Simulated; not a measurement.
# Timings for C2H5AlSi: PBE, CCSD(T) and more

C2H5AlSi has 9 atoms, and is taken here as neutral and with spin multiplicity 1. A run at the CCSD(T)/def2-TZVPP level (216 basis functions) finished in 63 s, on 2 threads of an Arm Neoverse V2.

Neighbour distances include: Al–Si 2.53 Å, Si–C 1.78 Å, Al–C 1.83 to 1.94 Å, Si–H 1.74 Å. Single points, run with an electronic-structure code. Settings: def2-TZVPP (216 functions). Each one ran with 2 threads of an Arm Neoverse V2.

| Method | Energy (hartree) | Correlation energy (hartree) | HOMO–LUMO gap (eV) | Wall time | Notes |
| --- | --- | --- | --- | --- | --- |
| PBE-D4 | −610.74704 | – | – | 2.5 s |  |
| r²SCAN-D4 | −611.03276 | – | – | 5.5 s |  |
| B3LYP-D4 | −611.19363 | – | – | 3.3 s |  |
| PBE0-D4 | −610.80489 | – | 5.06 | 3.5 s |  |
| ωB97M-V | −611.05700 | – | – | 12 s |  |
| CCSD(T) | −610.07294 | −0.59301 | – | 63 s | 12 frozen orbitals |

On like hardware and at like settings, r²SCAN-D4 took about 2.2 times as long as PBE-D4, ωB97M-V about 4.7 times and CCSD(T) about 26 times.

The CCSD(T) run was launched with `dft run in.yaml --threads 2 --pin off --events-out ev --progress --plain --max-ram 4352MiB`.

Times are wall-clock times, each measured once on a host shared with other jobs, which makes it rough. The times of the program are those of a development build of December 2026. Unless noted, its times include a search for a lower state from other starts. The results hold for the settings shown, and need not be converged.
